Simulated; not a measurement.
How long does CCSD(T) take for CH6NPSi?

CH6NPSi (SMILES PN1C[SiH2]1) has 10 atoms, and is taken here as neutral and with spin multiplicity 1. A run at the CCSD(T)/def2-TZVPP level (230 basis functions) needed 1.9 min, on 2 threads of an Arm Neoverse V1. Every run below took under five minutes.

Neighbour distances include: P–N 1.69 Å, Si–N 1.70 Å, Si–C 1.84 Å, C–N 1.48 Å. Single points, run with an electronic-structure code. Each one ran with 2 threads of an Arm Neoverse V1.

Method        Basis                       Energy (hartree)  Correlation energy (hartree)  HOMO–LUMO gap (eV)  Dipole (D)  Wall time  Notes
LDA           def2-TZVPP (230 functions)  −724.06810        –                             4.40                –           1.8 s
BLYP-D4       def2-TZVPP (230 functions)  −727.29975        –                             4.49                –           3.0 s
B97M-V        def2-TZVPP (230 functions)  −727.16029        –                             4.99                –           15 s
r²SCAN-D4     def2-TZVPP (230 functions)  −727.22159        –                             5.01                1.57        7.0 s      also forces
CAM-B3LYP-D4  def2-TZVPP (230 functions)  −727.30154        –                             8.82                –           5.5 s
HSE06-D4      def2-TZVPP (230 functions)  −726.95121        –                             5.74                –           4.7 s
PBE0-D4       def2-TZVPP (230 functions)  −726.97062        –                             6.52                –           4.3 s
PBE-QIDH      def2-TZVPP (230 functions)  −726.77781        –                             –                   –           8.0 s      12 frozen orbitals
MP2           def2-QZVPP (434 functions)  −726.22035        −0.69664                      –                   –           27 s       12 frozen orbitals
RPA@PBE       def2-TZVPP (230 functions)  −726.56729        −1.12237                      –                   –           7.5 s      12 frozen orbitals
CCSD(T)       def2-TZVPP (230 functions)  −726.22631        −0.72673                      –                   –           1.9 min    12 frozen orbitals

On like hardware and at like settings, PBE-QIDH/def2-TZVPP took about 4.5 times as long as LDA/def2-TZVPP, RPA@PBE/def2-TZVPP about 4.2 times and CCSD(T)/def2-TZVPP about 62 times. No ratio to LDA/def2-TZVPP is drawn for r²SCAN-D4/def2-TZVPP or MP2/def2-QZVPP, since the runs differ in settings.

The CCSD(T)/def2-TZVPP run was launched with:
    dft run in.yaml --threads 2 --pin off --events-out ev --progress --plain --max-ram 4352MiB

Each time is the wall time of a single run on a host shared with other jobs, which makes it rough. The times of the program are those of a development build of December 2026. Unless noted, its times include a search for a lower state from other starts. Results belong to these settings; their convergence is not shown here.
